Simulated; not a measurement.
# The cost of calculations on Ga2N2H6F2

Ga2N2H6F2 (SMILES [NH2+]=[Ga-]([F])[GaH-]([NH3+])[F]) has 12 atoms, and is taken here as neutral and with spin multiplicity 1. A run at the r²SCAN-D4/def2-SVP level (150 basis functions) needed 4.5 s, on 2 threads of an Arm Neoverse V1. Every run below took under ten seconds.

Neighbour distances include: Ga–Ga 2.46 Å, Ga–F 1.78 to 1.85 Å, Ga–N 1.85 to 2.22 Å, Ga–H 1.56 Å. Single points, computed with an electronic-structure code. Hardware for each run: 2 threads of an Arm Neoverse V1.

| Method | Basis | Energy (hartree) | HOMO–LUMO gap (eV) | Wall time | Notes |
| --- | --- | --- | --- | --- | --- |
| r²SCAN-D4 | def2-SVP (150 functions) | −4161.77634 | 4.67 | 4.5 s | no search from other starts |
| HF | STO-3G (62 functions) | −4108.87813 | – | 0.79 s |  |

No cost ratio is given, since the runs differ in settings.

The r²SCAN-D4/def2-SVP run was launched with `dft run input.yaml --threads 2 --pin off --max-ram 6090MiB --events-out events.jsonl --progress --plain --runs-dir runs`.

Times are wall-clock times, each measured once on a host shared with other jobs, which makes it rough. The program was a development build of December 2026, and later builds may differ in speed. Unless noted, its times include a search for a lower state from other starts. The results hold for the settings shown, and need not be converged.
